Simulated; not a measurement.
# CH2MgSi at 3 levels of theory: results, times and hardware

CH2MgSi has 5 atoms, and is taken here as neutral and with spin multiplicity 1. A geometry optimisation at the PBE0-D4/def2-TZVP level (112 basis functions) finished in 20 s, on 2 threads of an Arm Neoverse V1. Every run below took under a minute.

Neighbour distances include: Mg–Si 2.80 Å, Si–C 1.71 Å, Mg–C 2.11 Å, Si–H 1.49 Å. Single points, computed with an electronic-structure code. Each run used 2 threads of an Arm Neoverse V1.

| Method | Basis | Energy (hartree) | Wall time | Notes |
| --- | --- | --- | --- | --- |
| r²SCAN-D4 | def2-SVP (60 functions) | −528.44669 | 1.0 s | no search from other starts |
| HF | STO-3G (25 functions) | −521.01711 | 0.08 s |  |

No ratio is drawn from the two times, since the runs differ in settings.

Neighbour distances at the start include: Mg–Si 2.80 Å, Si–C 1.71 Å, Mg–C 2.11 Å, Si–H 1.49 Å. Geometry optimisation, run with an electronic-structure code. Settings: def2-TZVP (112 functions). PBE0-D4 took 20 s on 2 threads of an Arm Neoverse V1. Result: energy −528.46470 hartree, dipole 1.90 D.

The PBE0-D4/def2-TZVP run was launched with `dft run in.yaml --threads 2 --pin off --events-out ev --progress --plain --max-ram 4352MiB`.

Times are wall-clock times, each measured once on a host shared with other jobs, which makes it rough. The times of the program are those of a development build of December 2026. Unless noted, its times include a search for a lower state from other starts. The results hold for the settings shown, and need not be converged.
